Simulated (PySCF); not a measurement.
# C6H8N2S at 2 levels of theory: results, times and hardware

C6H8N2S (SMILES CSc1ccc(N)cn1) has 17 atoms, and is taken here as neutral and with spin multiplicity 1. A TDDFT calculation at the PBE0/def2-SVPD level (251 basis functions) needed 71 s in PySCF, on 1 thread of an Arm Neoverse V1. Every run below took under five minutes.

Neighbour distances include: C–S 1.76 to 1.81 Å, C–N 1.32 to 1.38 Å, C–C 1.38 to 1.40 Å, N–H 1.01 Å. TDDFT calculations with polarisability, computed with PySCF 2.14.0 (with in-house routines). Settings: density fitting. Hardware for each run: 1 thread of an Arm Neoverse V1.
- HCTH407 (IGLO-II, 259 functions; 6 singlets): 56 s; lowest singlet excitation 3.45 eV, HOMO–LUMO gap 3.04 eV
- PBE0 (def2-SVPD, 251 functions; 6 singlets and 2 triplets; also fields on a grid): 71 s; lowest singlet excitation 3.96 eV, HOMO–LUMO gap 4.82 eV

No cost ratio is given, since the runs differ in settings.

Each time is the wall time of a single run on a shared host, where other jobs can slow it. Results belong to these settings; their convergence is not shown here.
